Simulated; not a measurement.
# The cost of calculations on CH7BGaOP

CH7BGaOP (SMILES [CH3][Ga]([PH2])[BH]O) has 12 atoms, and is taken here as neutral and with spin multiplicity 3, which need not be its ground state. A run at the B97/STO-3G level (49 basis functions) took 31 s, on 4 threads of an AMD EPYC 9B45 (Zen 5). Every run below took under a minute.

Neighbour distances include: Ga–P 2.33 Å, Ga–C 1.98 Å, Ga–B 2.10 Å, B–O 1.36 Å. Single points, computed with an electronic-structure code. Settings: unrestricted. Hardware for each run: 4 threads of an AMD EPYC 9B45 (Zen 5).

| Method | Basis | Energy (hartree) | Wall time | Notes |
| --- | --- | --- | --- | --- |
| LDA | cc-pVTZ-DK (265 functions) | −2422.84816 | 9.5 s |  |
| B97 | STO-3G (49 functions) | −2395.54538 | 31 s | density fitting; scalar-relativistic |

No ratio is drawn from the two times, since the runs differ in settings.

The B97/STO-3G run was launched with `dft run in.yaml --threads 4 --pin off --events-out ev --progress --plain --max-ram 10444MiB`.

Times are wall-clock times, each measured once on a host shared with other jobs, which makes it rough. The program was a development build of December 2026, and later builds may differ in speed. Unless noted, its times include a search for a lower state from other starts. The results hold for the settings shown, and need not be converged.
